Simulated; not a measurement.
# C3H6AlN: results and run times by method

C3H6AlN has 11 atoms, and is taken here as neutral and with spin multiplicity 1. A run at the CCSD(T)/def2-TZVPP level (250 basis functions) finished in 84 s, on 4 threads of an Arm Neoverse V2. Every run below took under five minutes.

Neighbour distances include: Al–N 1.78 Å, Al–C 1.95 to 2.34 Å, C–N 1.40 Å, C–C 1.33 to 1.53 Å. Single points, run with an electronic-structure code. Each one ran with 4 threads of an Arm Neoverse V2.

| Method | Basis | Energy (hartree) | Correlation energy (hartree) | HOMO–LUMO gap (eV) | Dipole (D) | Wall time | Notes |
| --- | --- | --- | --- | --- | --- | --- | --- |
| PBE-D4 | def2-TZVPP (250 functions) | −414.81796 | – | 3.21 | 1.27 | 2.3 s | also forces |
| r²SCAN-D4 | def2-TZVPP (250 functions) | −415.04467 | – | 3.66 | 1.43 | 4.2 s | also forces |
| PBE0-D4 | def2-TZVPP (250 functions) | −414.85596 | – | 4.95 | – | 2.4 s |  |
| ωB97M-V | def2-TZVPP (250 functions) | −415.07910 | – | 8.66 | 1.60 | 9.0 s | also forces |
| ωB97X-V | def2-TZVPP (250 functions) | −415.07913 | – | 9.02 | – | 6.5 s |  |
| B2PLYP | def2-TZVPP (250 functions) | −414.90334 | – | – | – | 4.4 s | 9 frozen orbitals |
| MP2 | def2-QZVPP (478 functions) | −414.36087 | −0.82482 | – | – | 18 s | 9 frozen orbitals |
| CCSD(T) | def2-TZVPP (250 functions) | −414.36581 | −0.84464 | – | – | 84 s | 9 frozen orbitals |

On like hardware and at like settings, r²SCAN-D4/def2-TZVPP took about 1.8 times as long as PBE-D4/def2-TZVPP, and ωB97M-V/def2-TZVPP about 3.9 times. No ratio to PBE-D4/def2-TZVPP is drawn for the other higher levels, since the runs differ in settings.

The CCSD(T)/def2-TZVPP run was launched with `dft run in.yaml --threads 4 --pin off --events-out ev --progress --plain --max-ram 10444MiB`.

Each time is the wall time of a single run on a shared host, where other jobs can slow it. The program was a development build of December 2026, and later builds may differ in speed. Unless noted, its times include a search for a lower state from other starts. The results hold for the settings shown, and need not be converged.
